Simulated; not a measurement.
# Sn2GeTe4 at 2 levels of theory: results, times and hardware

The system is a crystal of composition Sn2GeTe4. A run at the r²SCAN level (7 atoms, 8×8×6 k mesh) took 3.6 min, on 1 thread of an Intel Xeon at 2.7 GHz. Every run below took under five minutes.

Starting cell: 7 atoms, space group C2/m, edges of 8.042, 8.042 and 7.000 Å, angles of 114.9°, 114.9° and 29.9°, 29.03 Å³ per atom. Relaxation of cell and atoms, run with an electronic-structure code. Settings: plane waves to 420 eV with PAW; a 4×4×3 k mesh; no spin polarisation. PBE took 2.7 min on 1 thread of an Intel Xeon at 2.7 GHz. Result: relaxed volume 32.19 Å³/atom, no gap.

Another cell: 7 atoms, space group C2/m, edges of 8.298, 8.298 and 7.459 Å, angles of 116°, 116° and 29.4°, 32.16 Å³ per atom. Single point with forces and stress, run with an electronic-structure code. Settings: plane waves to 500 eV with PAW; an 8×8×6 k mesh; no spin polarisation. r²SCAN took 3.6 min on 1 thread of an Intel Xeon at 2.7 GHz. Result: no gap, pressure −1.0 GPa, largest force 0.159 eV/Å.

The r²SCAN run was launched with `dft run input.yaml --threads 1 --pin off --max-ram 2560MiB --backend cpu --events-out ev --progress --plain --runs-dir out`.

Each time is the wall time of a single run on a shared host, where other jobs can slow it. The program was a development build of December 2026, and later builds may differ in speed. Results belong to these settings; their convergence is not shown here.
